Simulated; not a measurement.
How long does r²SCAN take for GeSiPH5O?

GeSiPH5O (SMILES O=[SiH2].[PH2]#[GeH]) has 9 atoms, and is taken here as neutral and with spin multiplicity 1. A run at the r²SCAN-D4/def2-SVP level (107 basis functions) took 2.2 s, on 2 threads of an AMD EPYC 7R43 (Zen 3). Every run below took under ten seconds.

Neighbour distances include: Ge–P 2.36 Å, Si–O 1.52 Å, Ge–H 1.66 Å, P–H 1.39 Å. No bond of normal length joins GePH3 and SiH2O, which come within 2.34 Å. Single points, run with an electronic-structure code. Hardware for each run: 2 threads of an AMD EPYC 7R43 (Zen 3).

Method     Basis                     Energy (hartree)  HOMO–LUMO gap (eV)  Wall time  Notes
r²SCAN-D4  def2-SVP (107 functions)  −2785.42506       1.87                2.2 s      no search from other starts
HF         STO-3G (46 functions)     −2750.88477       –                   0.30 s

No ratio is drawn from the two times, since the runs differ in settings.

The r²SCAN-D4/def2-SVP run was launched with:
    dft run input.yaml --threads 2 --pin off --max-ram 4350MiB --events-out events.jsonl --progress --plain --runs-dir runs

Each time is the wall time of a single run on a shared host, where other jobs can slow it. The times of the program are those of a development build of December 2026. Unless noted, its times include a search for a lower state from other starts. The results hold for the settings shown, and need not be converged.
